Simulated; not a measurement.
# How long does CCSD(T) take for CH4FLiSi?

CH4FLiSi has 8 atoms, and is taken here as neutral and with spin multiplicity 1. A run at the CCSD(T)/def2-TZVP level (137 basis functions) finished in 40 s, on 1 thread of an Intel Xeon at 2.5 GHz (Skylake/Cascade Lake). Every run below took under a minute.

Neighbour distances include: Si–F 1.81 Å, Si–C 1.90 Å, Li–Si 2.37 Å, Li–F 1.73 Å. Single points, run with an electronic-structure code. Hardware for each run: 1 thread of an Intel Xeon at 2.5 GHz (Skylake/Cascade Lake).

| Method | Basis | Energy (hartree) | Correlation energy (hartree) | HOMO–LUMO gap (eV) | Dipole (D) | Wall time | Notes |
| --- | --- | --- | --- | --- | --- | --- | --- |
| PBE0 | def2-TZVPD (173 functions) | −437.20519 | – | 4.03 | 4.74 | 12 s | also forces |
| CCSD(T) | def2-TZVP (137 functions) | −436.77699 | −0.64035 | – | – | 40 s | 7 frozen orbitals |

No ratio is drawn from the two times, since the runs differ in settings.

The CCSD(T)/def2-TZVP run was launched with `dft run input.yaml --threads 1 --pin off --max-ram 2610MiB --events-out events.jsonl --progress --plain --runs-dir runs`.

Each time is the wall time of a single run on a host shared with other jobs, which makes it rough. The program was a development build of December 2026, and later builds may differ in speed. Unless noted, its times include a search for a lower state from other starts. The results hold for the settings shown, and need not be converged.
